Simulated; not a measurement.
# The cost of calculations on C4H11O2

C4H11O2 has 17 atoms, and is taken here with a charge of +1 and with spin multiplicity 1. A run at the B2PLYP/def2-TZVPP level needed 4.0 s, on 4 threads of an AMD EPYC 9R45 (Zen 5). Every run below took under ten seconds.

Neighbour distances: C–O 1.25 to 1.45 Å, C–C 1.45 to 1.51 Å, O–H 0.96 Å, C–H 1.09 to 1.10 Å. No bond of normal length joins C4H9O and H2O, which come within 2.51 Å. Single points, run with an electronic-structure code. Settings: def2-TZVPP. Each run used 4 threads of an AMD EPYC 9R45 (Zen 5).

| Method | Energy (hartree) | Wall time | Notes |
| --- | --- | --- | --- |
| LDA | −306.75119 | 0.84 s |  |
| PBE-D4 | −308.97103 | 1.2 s |  |
| r²SCAN-D4 | −309.17344 | 2.0 s |  |
| B3LYP-D4 | −309.37424 | 1.7 s |  |
| PBE0-D4 | −308.99540 | 1.6 s |  |
| ωB97M-V | −309.20403 | 4.2 s |  |
| B2PLYP | −309.09593 | 4.0 s | 6 frozen orbitals |

At the same numerical settings on the same kind of machine, r²SCAN-D4 took about 1.6 times as long as PBE-D4, ωB97M-V about 3.4 times and B2PLYP about 3.3 times.

The B2PLYP run was launched with `dft run input.yaml --threads 4 --pin off --max-ram 10240MiB --backend cpu --events-out ev --progress --plain --runs-dir out`.

Each time is the wall time of a single run on a host shared with other jobs, which makes it rough. The program was a development build of December 2026, and later builds may differ in speed. Unless noted, its times include a search for a lower state from other starts. Results belong to these settings; their convergence is not shown here.
